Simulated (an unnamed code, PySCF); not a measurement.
# Timings for C3H2ClF: LDA, CCSD(T) and more

C3H2ClF (SMILES C=C=C(F)Cl) has 7 atoms, and is taken here as neutral and with spin multiplicity 1. A run at the CCSD(T)/def2-TZVPP level (194 basis functions) finished in 1.7 min in the unnamed code, on 2 threads of an Arm Neoverse V1. Every run below took under five minutes.

Neighbour distances: C–Cl 1.71 Å, C–F 1.33 Å, C–C 1.30 Å, C–H 1.09 Å. Single points, computed with the unnamed code. Each run used 2 threads of an Arm Neoverse V1.

| Method | Basis | Energy (hartree) | Correlation energy (hartree) | HOMO–LUMO gap (eV) | Dipole (D) | Wall time | Notes |
| --- | --- | --- | --- | --- | --- | --- | --- |
| LDA | def2-TZVPP (194 functions) | −672.40650 | – | 3.91 | – | 1.4 s |  |
| BLYP-D4 | def2-TZVPP (194 functions) | −675.54960 | – | 4.04 | – | 2.4 s |  |
| B97M-V | def2-TZVPP (194 functions) | −675.43330 | – | 4.61 | – | 11 s |  |
| r²SCAN-D4 | def2-TZVPP (194 functions) | −675.44576 | – | 4.42 | 1.83 | 6.5 s | also forces |
| BHLYP-D4 | def2-TZVPP (194 functions) | −675.47702 | – | 8.53 | – | 3.5 s |  |
| HSE06-D4 | def2-TZVPP (194 functions) | −675.18312 | – | 5.47 | – | 3.6 s |  |
| PBE0-D4 | def2-TZVPP (194 functions) | −675.20126 | – | 6.26 | – | 3.8 s |  |
| B2PLYP | def2-TZVPP (194 functions) | −675.29883 | – | – | – | 6.5 s | 9 frozen orbitals |
| MP2 | def2-QZVPP (358 functions) | −674.70953 | −0.97087 | – | – | 26 s | 9 frozen orbitals |
| RPA@PBE | def2-TZVPP (194 functions) | −675.07530 | −1.41573 | – | – | 6.0 s | 9 frozen orbitals |
| CCSD(T) | def2-TZVPP (194 functions) | −674.68694 | −0.97008 | – | – | 1.7 min | 9 frozen orbitals |

With matching settings and hardware, B2PLYP/def2-TZVPP took about 4.7 times as long as LDA/def2-TZVPP, RPA@PBE/def2-TZVPP about 4.3 times and CCSD(T)/def2-TZVPP about 74 times. No ratio to LDA/def2-TZVPP is drawn for r²SCAN-D4/def2-TZVPP or MP2/def2-QZVPP, since the runs differ in settings.

Neighbour distances: C–Cl 1.71 Å, C–F 1.33 Å, C–C 1.30 Å, C–H 1.09 Å. NMR calculations, computed with PySCF 2.14.0 (with in-house routines). Settings: pcSseg-2 (215 functions); density fitting. Each run used 1 thread of an Arm Neoverse N1.

| Method | Mean C shielding (ppm) | Mean H shielding (ppm) | HOMO–LUMO gap (eV) |
| --- | --- | --- | --- |
| KT3 | 36.3 | 25.73 | 4.11 |
| B97-2 | 30.9 | 25.65 | 5.94 |

The CCSD(T)/def2-TZVPP run was launched with `dft run in.yaml --threads 2 --pin off --events-out ev --progress --plain --max-ram 4352MiB`.

Each time is the wall time of a single run on a shared host, where other jobs can slow it. The times of the unnamed code are those of a development build of December 2026. Unless noted, its times include a search for a lower state from other starts. Results belong to these settings; their convergence is not shown here.
